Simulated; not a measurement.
# Timings for HfOF: PBE, CCSDT(Q) and more

HfOF has 3 atoms, and is taken here as neutral and with spin multiplicity 6, which need not be its ground state. A run at the CCSDT(Q)/def2-SVP level (60 basis functions) finished in 38 s, on one NVIDIA H100 GPU and 2 threads of an AMD EPYC 7R13 (Zen 3). Every run below took under a minute.

Neighbour distances: Hf–F 1.91 Å, Hf–O 2.00 Å. Single points, run with an electronic-structure code. Settings: def2-SVP (60 functions); unrestricted; core potential.

| Method | Energy (hartree) | Correlation energy (hartree) | Dipole (D) | Wall time | Hardware | Notes |
| --- | --- | --- | --- | --- | --- | --- |
| PBE | −222.52874 | – | – | 18 s | 1 thread, AMD EPYC 7R13 (Zen 3) |  |
| revPBE | −222.67825 | – | – | 17 s | 1 thread, AMD EPYC 7R13 (Zen 3) |  |
| r²SCAN | −222.62387 | – | 3.25 | 34 s | 1 thread, AMD EPYC 7R13 (Zen 3) | also forces |
| HF | −221.46112 | – | – | 3.8 s | 1 thread, AMD EPYC 7R13 (Zen 3) |  |
| B3LYP | −222.68432 | – | – | 7.0 s | 1 thread, AMD EPYC 7R13 (Zen 3) |  |
| PBE0 | −222.48570 | – | 4.42 | 8.0 s | 1 thread, AMD EPYC 7R13 (Zen 3) | also forces |
| ωB97M-V | −222.53291 | – | 5.13 | 37 s | 1 thread, AMD EPYC 7R13 (Zen 3) | also forces |
| B2PLYP | −222.35441 | – | – | 14 s | 1 thread, AMD EPYC 7R13 (Zen 3) | 6 frozen orbitals |
| RPA@PBE | −222.01244 | −0.65512 | – | 19 s | 1 thread, AMD EPYC 7R13 (Zen 3) | 6 frozen orbitals |
| CCSDT(Q) | −221.82860 | −0.36747 | – | 38 s | 1 × NVIDIA H100 + 2 threads, AMD EPYC 7R13 (Zen 3) | 6 frozen orbitals |

No ratio to PBE is drawn for the higher levels, because of different hardware or settings or searches for a lower state.

The CCSDT(Q) run was launched with `dft run in.yaml --threads 2 --pin off --events-out ev --progress --plain --max-ram 24576MiB --backend cuda --devices 0, --max-vram 18GiB`.

Times are wall-clock times, each measured once on a host shared with other jobs, which makes it rough. Other jobs may have used the GPU too. The program was a development build of December 2026, and later builds may differ in speed. Unless noted, its times include a search for a lower state from other starts. The results hold for the settings shown, and need not be converged.
